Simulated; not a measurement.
# What r²SCAN and PBE0 cost for C2H10BNO

C2H10BNO has 15 atoms, and is taken here as neutral and with spin multiplicity 1. A geometry optimisation at the PBE0-D4/def2-SVP level (120 basis functions) finished in 44 s, on 4 threads of an Arm Neoverse V1.

Neighbour distances at the start include: C–O 1.40 Å, B–N 1.48 Å, B–C 1.57 Å, O–H 0.98 Å. No bond of normal length joins CH6BN and CH4O, which come within 2.25 Å. Geometry optimisation, run with an electronic-structure code. Settings: def2-SVP (120 functions). PBE0-D4 took 44 s on 4 threads of an Arm Neoverse V1. Result: energy −236.63880 hartree, dipole 2.91 D.

Neighbour distances at the start include: C–O 1.41 Å, B–N 1.40 Å, B–C 1.57 Å, O–H 0.98 Å. No bond of normal length joins CH6BN and CH4O, which come within 1.86 Å. Geometry optimisation, run with an electronic-structure code. Settings: def2-SVP (120 functions). r²SCAN-D4 took 27 s on 4 threads of an Arm Neoverse V1. Result: energy −236.76915 hartree, dipole 2.80 D.

The PBE0-D4 run was launched with `dft run input.yaml --threads 4 --pin off --max-ram 5120MiB --backend cpu --events-out ev --progress --plain --runs-dir out`.

Each time is the wall time of a single run on a host shared with other jobs, which makes it rough. The program was a development build of December 2026, and later builds may differ in speed. Unless noted, its times include a search for a lower state from other starts. The results hold for the settings shown, and need not be converged.
